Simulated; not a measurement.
# What PBEsol and HSE06 cost for C48F6

The system is a slab of composition C48F6. A run at the HSE06 level (54 atoms, 2×2×1 k mesh) took 3.7 min, on 7 threads of an Arm Neoverse V2. Every run below took under five minutes.

Starting cell: 54 atoms, edges of 5.026, 5.026 and 25.273 Å, angles of 90°. Relaxation of the atoms, computed with an electronic-structure code. Further output: populations. Settings: plane waves to 420 eV with PAW; a 3×3×1 k mesh; no spin polarisation. PBEsol took 1.9 min on 7 threads of an Arm Neoverse V2. Result: gap 2.33 eV.

Cell: 54 atoms, edges of 5.026, 5.026 and 25.273 Å, angles of 90°. Its atoms' positions may differ from those above. Single point with forces, populations and analysis of states, computed with an electronic-structure code. Settings: plane waves to 420 eV with PAW; a 2×2×1 k mesh; no spin polarisation. HSE06 took 3.7 min on 7 threads of an Arm Neoverse V2. Result: gap 3.45 eV, largest force 0.688 eV/Å.

The forces show that the atoms are well away from equilibrium.

Times are wall-clock times, each measured once on a shared host, where other jobs can slow it. The times of the program are those of a development build of December 2026. Gaps lie between the cell's highest filled and lowest empty level on the k mesh. Results belong to these settings; their convergence is not shown here.
